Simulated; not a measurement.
SiCl: results and run times by method

SiCl has 2 atoms, and is taken here as neutral and with spin multiplicity 6, which need not be its ground state. A run at the CCSD(T)/def2-QZVPP level (140 basis functions) needed 10 s, on 4 threads of an Arm Neoverse V2.

Neighbour distances: Si–Cl 2.06 Å. Single points, computed with an electronic-structure code.

Method               Basis                       Energy (hartree)  Correlation energy (hartree)  Wall time  Hardware                                            Notes
PBE                  6-31G (26 functions)        −748.85706        –                             0.63 s     1 thread, Arm Neoverse V2                           unrestricted
r²SCAN               6-31G (26 functions)        −749.14796        –                             1.8 s      1 thread, Arm Neoverse V2                           unrestricted
HF                   6-31G (26 functions)        −748.01928        –                             0.18 s     1 thread, Arm Neoverse V2                           unrestricted
B3LYP                6-31G (26 functions)        −749.21565        –                             0.54 s     1 thread, Arm Neoverse V2                           unrestricted
PBE0                 6-31G (26 functions)        −748.92695        –                             0.54 s     1 thread, Arm Neoverse V2                           unrestricted
ωB97M-V              6-31G (26 functions)        −749.13824        –                             2.8 s      1 thread, Arm Neoverse V2                           unrestricted
PBE-QIDH             6-31G (26 functions)        −748.69188        –                             0.69 s     1 thread, Arm Neoverse V2                           10 frozen orbitals; unrestricted
RPA@PBE              6-31G (26 functions)        −748.09701        −0.08941                      0.93 s     1 thread, Arm Neoverse V2                           10 frozen orbitals; unrestricted
FIC-NEVPT4(SD)(5,7)  6-31G* (38 functions)       −748.21766        –                             2.6 s      1 thread, Arm Neoverse V2                           frozen core; restricted open-shell
CCSD(T)              6-31G (26 functions)        −748.06254        −0.04325                      0.51 s     1 thread, Arm Neoverse V2                           10 frozen orbitals; unrestricted
CCSD(T)              def2-QZVPP (140 functions)  −748.40423        −0.26615                      10 s       4 threads, Arm Neoverse V2                          10 frozen orbitals; unrestricted
CCSDT(Q)             6-31G (26 functions)        −748.06266        −0.04336                      2.6 s      1 thread, Arm Neoverse V2                           10 frozen orbitals; unrestricted
CCSDTQ               6-31G (26 functions)        −748.06265        −0.04335                      26 s       1 thread, Arm Neoverse V2                           10 frozen orbitals; unrestricted
CCSDTQ               cc-pVDZ (36 functions)      −748.26416        −0.17162                      39 s       1 × NVIDIA H100 + 2 threads, AMD EPYC 7R13 (Zen 3)  10 frozen orbitals; unrestricted
full CI              6-31G (26 functions)        −748.06264        –                             24 s       1 thread, Arm Neoverse V2                           10 frozen orbitals; restricted open-shell

No ratio to PBE/6-31G is drawn for the higher levels, because of different hardware or settings or searches for a lower state. CCSDTQ/6-31G lies 0.11 millihartree below CCSD(T)/6-31G.

The CCSD(T)/def2-QZVPP run was launched with:
    dft run in.yaml --threads 4 --pin off --events-out ev --progress --plain --max-ram 9574MiB

Times are wall-clock times, each measured once on a shared host, where other jobs can slow it. Other jobs may have used the GPU too. The times of the program are those of a development build of December 2026. Unless noted, its times include a search for a lower state from other starts. Results belong to these settings; their convergence is not shown here.
